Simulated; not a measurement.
# How long does CCSD(T) take for C8H8O?

C8H8O (SMILES c1ccc2c(c1)COC2) has 17 atoms, and is taken here as neutral and with spin multiplicity 1. A run at the CCSD(T)/def2-TZVPP level (391 basis functions) finished in 24 s, on one NVIDIA H100 GPU and 2 threads of an AMD EPYC 7R13 (Zen 3). Every run below took under a minute.

Neighbour distances: C–O 1.42 Å, C–C 1.38 to 1.49 Å, C–H 1.08 to 1.10 Å. Single points, computed with an electronic-structure code. Each one ran with one NVIDIA H100 GPU and 2 threads of an AMD EPYC 7R13 (Zen 3).

| Method | Basis | Energy (hartree) | Correlation energy (hartree) | HOMO–LUMO gap (eV) | Dipole (D) | Wall time | Notes |
| --- | --- | --- | --- | --- | --- | --- | --- |
| BLYP-D4 | def2-TZVPP (391 functions) | −384.90486 | – | 4.24 | – | 11 s |  |
| revPBE-D4 | def2-TZVPP (391 functions) | −384.96496 | – | 4.23 | – | 7.5 s |  |
| B97M-V | def2-TZVPP (391 functions) | −385.01773 | – | 4.76 | – | 12 s |  |
| r²SCAN-D4 | def2-TZVPP (391 functions) | −384.80580 | – | 4.61 | 1.30 | 7.5 s | also forces |
| HSE06-D4 | def2-TZVPP (391 functions) | −384.56248 | – | 5.57 | – | 12 s |  |
| PBE0-D4 | def2-TZVPP (391 functions) | −384.58455 | – | 6.34 | – | 6.5 s |  |
| r²SCANh-D4 | def2-TZVPP (391 functions) | −384.78822 | – | 5.42 | – | 10 s |  |
| B2PLYP | def2-TZVPP (391 functions) | −384.69358 | – | – | – | 10 s | 9 frozen orbitals |
| MP2 | def2-QZVPP (753 functions) | −384.20932 | −1.59790 | – | – | 14 s | 9 frozen orbitals |
| RPA@PBE | def2-TZVPP (391 functions) | −384.87755 | −2.36386 | – | – | 11 s | 9 frozen orbitals |
| CCSD(T) | def2-TZVPP (391 functions) | −384.20285 | −1.60769 | – | – | 24 s | 9 frozen orbitals |

No ratio to BLYP-D4/def2-TZVPP is drawn for the higher levels, because of different settings or a GPU on a shared host. A busy host probably lengthened several of these runs.

The CCSD(T)/def2-TZVPP run was launched with `dft run in.yaml --threads 2 --pin off --events-out ev --progress --plain --max-ram 32768MiB --backend cuda --devices 0, --max-vram 18GiB`.

Each time is the wall time of a single run on a host shared with other jobs, which makes it rough. Other jobs may have used the GPU too. The times of the program are those of a development build of December 2026. Unless noted, its times include a search for a lower state from other starts. Results belong to these settings; their convergence is not shown here.
